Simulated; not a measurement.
# What PBE and CCSD(T) cost for MoTe2

MoTe2 has 3 atoms, and is taken here as neutral and with spin multiplicity 1. A run at the CCSD(T)/def2-TZVPP level (156 basis functions) needed 3.9 min, on 4 threads of an Arm Neoverse V2, building on an earlier run. Every run below took under five minutes.

Neighbour distances: Te–Te 2.76 Å, Mo–Te 2.58 Å. Single points, run with an electronic-structure code. Settings: no search from other starts; core potential; started from an earlier run. Hardware for each run: 4 threads of an Arm Neoverse V2.
- PBE-D4 (def2-TZVP, 140 functions; also forces): 1.9 s; energy −604.23376 hartree, dipole 2.29 D
- r²SCAN-D4 (def2-TZVP, 140 functions): 3.2 s; energy −604.44295 hartree, HOMO–LUMO gap 0.42 eV
- B3LYP-D4 (def2-TZVP, 140 functions): 4.5 s; energy −604.41350 hartree, HOMO–LUMO gap 1.82 eV
- HSE06-D4 (def2-TZVP, 140 functions): 4.6 s; energy −604.21429 hartree, HOMO–LUMO gap 1.49 eV
- PBE0-D4 (def2-TZVP, 140 functions): 4.7 s; energy −604.21756 hartree, HOMO–LUMO gap 2.26 eV
- CCSD(T) (def2-TZVPP, 156 functions; 8 frozen orbitals): 3.9 min; energy −602.87091 hartree, correlation energy −1.37203 hartree

No ratio to PBE-D4/def2-TZVP is drawn for the higher levels, since the runs differ in settings.

The CCSD(T)/def2-TZVPP run was launched with `dft run in.yaml --threads 4 --pin off --events-out ev --progress --plain --max-ram 3916MiB`.

Each time is the wall time of a single run on a host shared with other jobs, which makes it rough. The program was a development build of December 2026, and later builds may differ in speed. Results belong to these settings; their convergence is not shown here.
